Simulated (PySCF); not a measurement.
# How long does PBE0 take for C4H7O2P?

C4H7O2P (SMILES COC=PC(C)=O) has 14 atoms, and is taken here as neutral and with spin multiplicity 1. An NMR calculation at the PBE0/pcSseg-1 level (161 basis functions) took 54 s in PySCF, on 1 thread of an Intel Xeon Platinum 8488C (Sapphire Rapids). Every run below took under a minute.

Neighbour distances: C–P 1.69 to 1.87 Å, C–O 1.21 to 1.41 Å, C–C 1.50 Å, C–H 1.09 Å. NMR calculations with field gradients and a triplet excitation, computed with PySCF 2.14.0 (with in-house routines). Settings: density fitting.

| Method | Basis | Mean C shielding (ppm) | Mean H shielding (ppm) | HOMO–LUMO gap (eV) | Wall time | Hardware | Notes |
| --- | --- | --- | --- | --- | --- | --- | --- |
| OPBE | 3-21G (81 functions) | 93.5 | 28.53 | 2.79 | 17 s | 1 thread, Intel Xeon at 2.7 GHz |  |
| B97-2 | def2-SVP (137 functions) | 63.7 | 27.77 | 4.61 | 26 s | 1 thread, Intel Xeon at 2.7 GHz |  |
| PBE0 | pcSseg-1 (161 functions) | 46.5 | 27.36 | 4.85 | 54 s | 1 thread, Intel Xeon Platinum 8488C (Sapphire Rapids) | also fields on a grid |

No ratio to OPBE/3-21G is drawn for B97-2/def2-SVP or PBE0/pcSseg-1, since the runs differ in hardware or settings.

Each time is the wall time of a single run on a shared host, where other jobs can slow it. The results hold for the settings shown, and need not be converged.
